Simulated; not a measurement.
# The cost of calculations on CdSiH4O2

CdSiH4O2 has 8 atoms, and is taken here as neutral and with spin multiplicity 3, which need not be its ground state. A run at the r²SCAN-D4/def2-SVP level (97 basis functions) finished in 3.3 s, on 2 threads of an Intel Xeon Platinum 8488C (Sapphire Rapids).

Neighbour distances: Cd–Si 2.56 Å, Cd–O 2.11 Å, Si–O 1.70 Å, O–H 0.95 to 0.96 Å. No bond of normal length joins CdSiH2O2, H and H, which come within 0.84 Å. Single points, computed with an electronic-structure code. Settings: unrestricted. Each one ran with 2 threads of an Intel Xeon Platinum 8488C (Sapphire Rapids).
- r²SCAN-D4 (def2-SVP, 97 functions; no search from other starts; core potential): 3.3 s; energy −609.70519 hartree
- HF (STO-3G, 50 functions): 5.4 s; energy −5847.01021 hartree

No cost ratio is given, since the runs differ in settings. ⟨S²⟩ of the unrestricted determinant reaches 2.16, against 2.00 for a pure spin state.

The r²SCAN-D4/def2-SVP run was launched with `dft run input.yaml --threads 2 --pin off --max-ram 5220MiB --events-out events.jsonl --progress --plain --runs-dir runs`.

Times are wall-clock times, each measured once on a host shared with other jobs, which makes it rough. The program was a development build of December 2026, and later builds may differ in speed. Unless noted, its times include a search for a lower state from other starts. Results belong to these settings; their convergence is not shown here.
